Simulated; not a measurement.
# Timings for C2H7ClSSi: LDA, CCSD(T) and more

C2H7ClSSi (SMILES C[Si](C)(S)Cl) has 12 atoms, and is taken here as neutral and with spin multiplicity 1. A run at the CCSD(T)/def2-TZVPP level (286 basis functions) finished in 3.0 min, on 4 threads of an AMD EPYC 7B13 (Zen 3).

Neighbour distances include: Si–Cl 2.07 Å, Si–S 2.14 Å, Si–C 1.86 Å, S–H 1.34 Å. Single points, computed with an electronic-structure code. Hardware for each run: 4 threads of an AMD EPYC 7B13 (Zen 3).

| Method | Basis | Energy (hartree) | Correlation energy (hartree) | HOMO–LUMO gap (eV) | Dipole (D) | Wall time | Notes |
| --- | --- | --- | --- | --- | --- | --- | --- |
| LDA | def2-TZVPP (286 functions) | −1223.70683 | – | 5.60 | – | 1.5 s |  |
| revPBE-D4 | def2-TZVPP (286 functions) | −1228.28278 | – | 5.69 | – | 2.1 s |  |
| B97M-V | def2-TZVPP (286 functions) | −1228.20979 | – | 6.22 | – | 7.5 s |  |
| r²SCAN-D4 | def2-TZVPP (286 functions) | −1228.36852 | – | 6.30 | 1.93 | 4.6 s | also forces |
| BHLYP-D4 | def2-TZVPP (286 functions) | −1228.45803 | – | 9.71 | – | 4.0 s |  |
| HSE06-D4 | def2-TZVPP (286 functions) | −1227.96884 | – | 7.04 | – | 4.4 s |  |
| PBE0-D4 | def2-TZVPP (286 functions) | −1227.99643 | – | 7.82 | – | 3.7 s |  |
| B2PLYP | def2-TZVPP (286 functions) | −1228.03942 | – | – | – | 6.0 s | 17 frozen orbitals |
| MP2 | def2-QZVPP (534 functions) | −1226.91207 | −0.91365 | – | – | 37 s | 17 frozen orbitals |
| RPA@PBE | def2-TZVPP (286 functions) | −1227.34265 | −1.43890 | – | – | 5.5 s | 17 frozen orbitals |
| CCSD(T) | def2-TZVPP (286 functions) | −1226.91196 | −0.95025 | – | – | 3.0 min | 17 frozen orbitals |

At the same numerical settings on the same kind of machine, B2PLYP/def2-TZVPP took about 4.0 times as long as LDA/def2-TZVPP, RPA@PBE/def2-TZVPP about 3.7 times and CCSD(T)/def2-TZVPP about 120 times. No ratio to LDA/def2-TZVPP is drawn for r²SCAN-D4/def2-TZVPP or MP2/def2-QZVPP, since the runs differ in settings.

The CCSD(T)/def2-TZVPP run was launched with `dft run in.yaml --threads 4 --pin off --events-out ev --progress --plain --max-ram 10444MiB`.

Each time is the wall time of a single run on a host shared with other jobs, which makes it rough. The program was a development build of December 2026, and later builds may differ in speed. Unless noted, its times include a search for a lower state from other starts. The results hold for the settings shown, and need not be converged.
